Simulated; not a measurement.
# The cost of calculations on TaV2

The system is a crystal of composition TaV2. A relaxation of cell and atoms at the r²SCAN level (6 atoms, 8×8×8 k mesh) took 5.1 min, on 1 thread of an Arm Neoverse V1. Every run below took under ten minutes.

Starting cell: 6 atoms, space group Fd-3m, edges of 5.063 Å, angles of 60°, 15.29 Å³ per atom. Relaxations of cell and atoms, computed with an electronic-structure code. Further output: populations. Settings: spin-polarised.

| Method | Basis | k mesh | Relaxed volume (Å³/atom) | Gap (eV) | Wall time | Hardware | Notes |
| --- | --- | --- | --- | --- | --- | --- | --- |
| PBE | PAW, 420 eV | 10×10×10 | 15.12 | none | 2.1 min | 1 thread, Intel Xeon Platinum 8488C (Sapphire Rapids) |  |
| PBEsol | PAW, 420 eV | 6×6×6 | 14.64 | none | 57 s | 1 thread, Arm Neoverse V2 |  |
| r²SCAN | PAW, 500 eV | 8×8×8 | 14.92 | none | 5.1 min | 1 thread, Arm Neoverse V1 | also fields on a grid |

No ratio to PBE is drawn for r²SCAN, since the runs differ in hardware and settings.

The r²SCAN run was launched with `dft run input.yaml --threads 1 --pin off --max-ram 2560MiB --backend cpu --events-out ev --progress --plain --runs-dir out`.

Each time is the wall time of a single run on a host shared with other jobs, which makes it rough. The program was a development build of December 2026, and later builds may differ in speed. With spin, its times can include a search for a lower state. Some runs may not have reached the lowest state. The results hold for the settings shown, and need not be converged.
